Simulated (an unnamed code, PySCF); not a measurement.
# What PBE and CCSDT(Q) cost for SiH2

SiH2 has 3 atoms, and is taken here with a charge of −1 and with spin multiplicity 4, which need not be its ground state. A run at the CCSDT(Q)/aug-cc-pVDZ level (45 basis functions) finished in 20 s in the unnamed code, on 1 thread of an Arm Neoverse V2.

Neighbour distances: Si–H 1.55 Å. Single points, computed with the unnamed code. Hardware for each run: 1 thread of an Arm Neoverse V2.

| Method | Basis | Energy (hartree) | Correlation energy (hartree) | Wall time | Notes |
| --- | --- | --- | --- | --- | --- |
| PBE | aug-cc-pVDZ (45 functions) | −290.38882 | – | 5.5 s | unrestricted |
| r²SCAN | aug-cc-pVDZ (45 functions) | −290.51211 | – | 11 s | unrestricted |
| HF | aug-cc-pVDZ (45 functions) | −289.95828 | – | 0.81 s | unrestricted |
| B3LYP | aug-cc-pVDZ (45 functions) | −290.56062 | – | 6.0 s | unrestricted |
| PBE0 | aug-cc-pVDZ (45 functions) | −290.41649 | – | 4.3 s | unrestricted |
| ωB97M-V | aug-cc-pVDZ (45 functions) | −290.49526 | – | 8.0 s | unrestricted |
| B2PLYP | aug-cc-pVDZ (45 functions) | −290.40302 | – | 2.6 s | 5 frozen orbitals; unrestricted |
| RPA@PBE | aug-cc-pVDZ (45 functions) | −290.14916 | −0.20438 | 12 s | 5 frozen orbitals; unrestricted |
| SC-NEVPT2(5,7) | 6-31G* (23 functions) | −289.92791 | – | 0.84 s | frozen core; restricted open-shell |
| CCSD(T) | aug-cc-pVDZ (45 functions) | −290.06970 | −0.11143 | 5.5 s | 5 frozen orbitals; unrestricted |
| CCSDT(Q) | aug-cc-pVDZ (45 functions) | −290.07083 | −0.11255 | 20 s | 5 frozen orbitals; unrestricted |

No ratio to PBE/aug-cc-pVDZ is drawn for the higher levels, because of different settings or searches for a lower state. The highest filled level lies above zero in at least one run, where the extra charge is then held only by the finite basis. CCSDT(Q)/aug-cc-pVDZ lies 1.13 millihartree below CCSD(T)/aug-cc-pVDZ. The T1 diagnostic reaches 0.047, so coupled cluster is less dependable here than usual.

Another geometry was used too. Neighbour distances: Si–H 1.49 Å. Single points, computed with PySCF 2.14.0 (with in-house routines). Settings: unrestricted. Hardware for each run: 1 thread of an AMD EPYC 9R45 (Zen 5).

| Method | Basis | Energy (hartree) | Correlation energy (hartree) | Notes |
| --- | --- | --- | --- | --- |
| HF | aug-cc-pVTZ (96 functions) | −289.99243 | – | density fitting |
| M06-2X | ma-def2-TZVP (53 functions) | −290.51479 | – | density fitting |
| MP2 | aug-cc-pVTZ (96 functions) | −290.08961 | −0.09719 | 5 frozen orbitals |
| CCSD(T) | aug-cc-pVTZ (96 functions) | −290.11707 | −0.12465 | 5 frozen orbitals |

No ratio to HF/aug-cc-pVTZ is drawn for M06-2X/ma-def2-TZVP, MP2/aug-cc-pVTZ or CCSD(T)/aug-cc-pVTZ, since the runs differ in settings. The highest filled level lies above zero in at least one run, where the extra charge is then held only by the finite basis. MP2/aug-cc-pVTZ gives 78 % of the correlation energy of CCSD(T)/aug-cc-pVTZ.

The CCSDT(Q)/aug-cc-pVDZ run was launched with `dft run in.yaml --threads 1 --pin off --events-out ev --progress --plain --max-ram 2393MiB`.

Times are wall-clock times, each measured once on a host shared with other jobs, which makes it rough. The unnamed code was a development build of December 2026, and later builds may differ in speed. Unless noted, its times include a search for a lower state from other starts. Results belong to these settings; their convergence is not shown here.
